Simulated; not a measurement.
What PBE and HSE06 cost for YGa26As26

The system is a supercell of composition YGa26As26. A run at the HSE06 level (53 atoms, 1×1×1 shifted k mesh) finished in 76 s, on one NVIDIA H100 GPU and 2 threads of an AMD EPYC 7R13 (Zen 3).

Cell: 53 atoms, edges of 12.017 Å, angles of 60°, 23.15 Å³ per atom. Single points with forces, computed with an electronic-structure code. Settings: spin-polarised; total moment held. Each one ran with one NVIDIA H100 GPU and 2 threads of an AMD EPYC 7R13 (Zen 3).

Method  Basis                         k mesh         Gap (eV)  Largest force (eV/Å)  Net moment (μB)  Wall time
PBE     PAW (an earlier set), 420 eV  2×2×2 shifted  none      0.247                 1.00             19 s
r²SCAN  PAW (an earlier set), 500 eV  1×1×1 shifted  0.47      0.343                 1.00             17 s
HSE06   PAW (an earlier set), 420 eV  1×1×1 shifted  –         0.388                 –                76 s

No ratio to PBE is drawn for r²SCAN or HSE06, since the runs differ in settings. At one k point in this cell, the results of HSE06 may be off.

Times are wall-clock times, each measured once on a host shared with other jobs, which makes it rough. Other jobs may have used the GPU too. The times of the program are those of a development build of December 2026. With spin, its times can include a search for a lower state. Gaps lie between the cell's highest filled and lowest empty level on the k mesh. Results belong to these settings; their convergence is not shown here.
